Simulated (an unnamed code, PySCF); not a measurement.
# C4H7N: results and run times by method

C4H7N (SMILES [H]N=CC(=C)C) has 12 atoms, and is taken here as neutral and with spin multiplicity 1. A run at the CCSD(T)/def2-SVP level (105 basis functions) finished in 3.9 s in the unnamed code, on 4 threads of an AMD EPYC 9R14 (Zen 4).

Neighbour distances: C–N 1.26 Å, C–C 1.33 to 1.50 Å, N–H 1.02 Å, C–H 1.08 to 1.09 Å. TDDFT calculations with polarisability, run with PySCF 2.14.0 (with in-house routines). Settings: density fitting. Each one ran with 1 thread of an Arm Neoverse V1.

| Method | Basis | Lowest singlet excitation (eV) | HOMO–LUMO gap (eV) | Notes |
| --- | --- | --- | --- | --- |
| HCTH407 | 6-311+G(2d,p) (177 functions) | 4.06 | 3.81 | 1 singlet and 2 triplets |
| PBE0 | def2-SVPD (156 functions) | 4.51 | 6.23 | 6 singlets and 2 triplets; also fields on a grid |

Another geometry was used too. Neighbour distances: C–N 1.28 Å, C–C 1.35 to 1.50 Å, N–H 1.03 Å, C–H 1.09 to 1.11 Å. Single points, run with the unnamed code. Each run used 4 threads of an AMD EPYC 9R14 (Zen 4).

| Method | Basis | Energy (hartree) | Correlation energy (hartree) | Wall time | Notes |
| --- | --- | --- | --- | --- | --- |
| MP2 | def2-TZVPP (253 functions) | −210.90388 | −0.86148 | 2.5 s | 5 frozen orbitals |
| CCSD(T) | def2-SVP (105 functions) | −210.59175 | −0.78538 | 3.9 s | 5 frozen orbitals |

No cost ratio is given, since the runs differ in settings.

Another geometry was used too. Neighbour distances: C–N 1.26 Å, C–C 1.33 to 1.49 Å, N–H 1.02 Å, C–H 1.08 to 1.10 Å. Single point, run with the unnamed code. Settings: def2-SVP (105 functions); no search from other starts. r²SCAN-D4 took 0.68 s on 4 threads of an AMD EPYC 9R14 (Zen 4). Result: energy −211.06625 hartree.

The CCSD(T)/def2-SVP run was launched with `dft run input.yaml --threads 4 --pin off --max-ram 8700MiB --events-out events.jsonl --progress --plain --runs-dir runs`.

Each time is the wall time of a single run on a host shared with other jobs, which makes it rough. The unnamed code was a development build of December 2026, and later builds may differ in speed. Unless noted, its times include a search for a lower state from other starts. The results hold for the settings shown, and need not be converged.
